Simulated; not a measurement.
# The cost of calculations on C2H3BCl2

C2H3BCl2 has 8 atoms, and is taken here with a charge of +1 and with spin multiplicity 2. A run at the BHLYP-D3(BJ)-ATM/def2-mTZVPP level (126 basis functions) needed 7.0 s, on 2 threads of an AMD EPYC 7B13 (Zen 3). Every run below took under ten seconds.

Neighbour distances include: C–Cl 1.76 Å, B–Cl 1.71 Å, C–C 1.55 Å, B–C 1.52 Å. Single points with forces, computed with an electronic-structure code. Settings: unrestricted. Hardware for each run: 2 threads of an AMD EPYC 7B13 (Zen 3).

| Method | Basis | Energy (hartree) | Wall time |
| --- | --- | --- | --- |
| PBEsol | def2-mTZVP (110 functions) | −1020.61390 | 3.1 s |
| BHLYP-D3(BJ)-ATM | def2-mTZVPP (126 functions) | −1022.89602 | 7.0 s |

No cost ratio is given, since the runs differ in settings.

The BHLYP-D3(BJ)-ATM/def2-mTZVPP run was launched with `dft run in.yaml --threads 2 --pin off --events-out ev --progress --plain --max-ram 4352MiB`.

Times are wall-clock times, each measured once on a host shared with other jobs, which makes it rough. The times of the program are those of a development build of December 2026. Unless noted, its times include a search for a lower state from other starts. The results hold for the settings shown, and need not be converged.
